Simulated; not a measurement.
# Mg3ZrN2 at 2 levels of theory: results, times and hardware

The system is a crystal of composition Mg3ZrN2. A run at the r²SCAN level (6 atoms, 12×12×4 k mesh) took 39 s, on 1 thread of an Intel Xeon Platinum 8259CL (Cascade Lake).

Cell: 6 atoms, space group P-3m1, edges of 3.213, 3.213 and 10.314 Å, angles of 90°, 90° and 120°, 15.37 Å³ per atom. Single points with forces and stress, computed with an electronic-structure code. Settings: a 12×12×4 k mesh; no spin polarisation. Hardware for each run: 1 thread of an Intel Xeon Platinum 8259CL (Cascade Lake).
- PBE (plane waves to 420 eV with PAW; also bands on a path, DOS, Bader charges, populations and fields on a grid): 2.3 min; no gap, pressure 0.0 GPa, largest force 0.001 eV/Å
- r²SCAN (plane waves to 500 eV with PAW): 39 s; no gap, pressure −1.5 GPa, largest force 0.143 eV/Å

No ratio is drawn from the two times, since the runs differ in settings.

The r²SCAN run was launched with `dft run input.yaml --threads 1 --pin off --max-ram 2560MiB --backend cpu --events-out ev --progress --plain --runs-dir out`.

Each time is the wall time of a single run on a shared host, where other jobs can slow it. The program was a development build of December 2026, and later builds may differ in speed. Results belong to these settings; their convergence is not shown here.
